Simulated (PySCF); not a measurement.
# The cost of calculations on C4H12Si

C4H12Si (SMILES CCC[SiH2]C) has 17 atoms, and is taken here as neutral and with spin multiplicity 1. An NMR calculation at the HSE06/IGLO-II level (195 basis functions) took 26 s in PySCF, on 1 thread of an Arm Neoverse V2. Every run below took under a minute.

Neighbour distances: Si–C 1.90 Å, C–C 1.52 to 1.53 Å, Si–H 1.47 Å, C–H 1.09 Å. NMR calculations, computed with PySCF 2.14.0 (with in-house routines). Settings: density fitting. Hardware for each run: 1 thread of an Arm Neoverse V2.
- HCTH407 (pcSseg-1, 152 functions; also field gradients): 21 s; mean C shielding 168.5 ppm, mean H shielding 30.31 ppm, HOMO–LUMO gap 7.35 eV
- HSE06 (IGLO-II, 195 functions; continuum solvent, tetrahydrofuran): 26 s; mean C shielding 175.3 ppm, mean H shielding 30.68 ppm, HOMO–LUMO gap 8.68 eV
- PBE0 (pcSseg-1, 152 functions; also field gradients): 15 s; mean C shielding 173.5 ppm, mean H shielding 30.40 ppm, HOMO–LUMO gap 9.50 eV

At the same numerical settings on the same kind of machine, PBE0/pcSseg-1 took about 0.70 times as long as HCTH407/pcSseg-1. A ratio under one can come from fewer iterations or a quieter host. No ratio to HCTH407/pcSseg-1 is drawn for HSE06/IGLO-II, since the runs differ in settings.

Times are wall-clock times, each measured once on a host shared with other jobs, which makes it rough. Results belong to these settings; their convergence is not shown here.
